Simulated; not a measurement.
# How long does MP2 take for C9H21GdO6?

C9H21GdO6 has 37 atoms, and is taken here as neutral and with spin multiplicity 8, which need not be its ground state. A run at the MP2/def2-TZVP level (684 basis functions) finished in 12 s, on one NVIDIA H100 GPU and 4 threads of an AMD EPYC 7R13 (Zen 3), building on an earlier run. Every run below took under a minute.

Neighbour distances include: Gd–O 2.13 to 2.55 Å, Gd–C 3.13 to 3.36 Å, C–O 1.38 to 1.45 Å, C–C 1.53 Å. Single points, run with an electronic-structure code. Settings: core potential. Each run used one NVIDIA H100 GPU and 4 threads of an AMD EPYC 7R13 (Zen 3).
- PBE-D4 (def2-TZVP, 684 functions; unrestricted; no search from other starts; density fitting; started from an earlier run; also forces): 7.0 s; energy −1572.11662 hartree, dipole 3.57 D
- r²SCAN-D4 (def2-TZVP, 684 functions; unrestricted; no search from other starts; density fitting; started from an earlier run): 8.5 s; energy −1572.50278 hartree
- HSE06 (def2-SVP, 393 functions; restricted open-shell; also forces): 12 s; energy −1571.07844 hartree, dipole 3.97 D
- PBE0-D4 (def2-TZVP, 684 functions; unrestricted; no search from other starts; density fitting; started from an earlier run): 7.5 s; energy −1572.06627 hartree
- ωB97M-V (def2-TZVP, 684 functions; unrestricted; no search from other starts; density fitting; started from an earlier run): 13 s; energy −1572.44888 hartree
- MP2 (def2-TZVP, 684 functions; 19 frozen orbitals; unrestricted; no search from other starts; started from an earlier run): 12 s; energy −1570.01841 hartree, correlation energy −3.89263 hartree

No ratio to PBE-D4/def2-TZVP is drawn for the higher levels, since the runs differ in settings.

The MP2/def2-TZVP run was launched with `dft run in.yaml --threads 4 --pin off --events-out ev --progress --plain --max-ram 66560MiB --backend cuda --devices 0, --max-vram 37GiB`.

Times are wall-clock times, each measured once on a host shared with other jobs, which makes it rough. Other jobs may have used the GPU too. The times of the program are those of a development build of December 2026. Unless noted, its times include a search for a lower state from other starts. The results hold for the settings shown, and need not be converged.
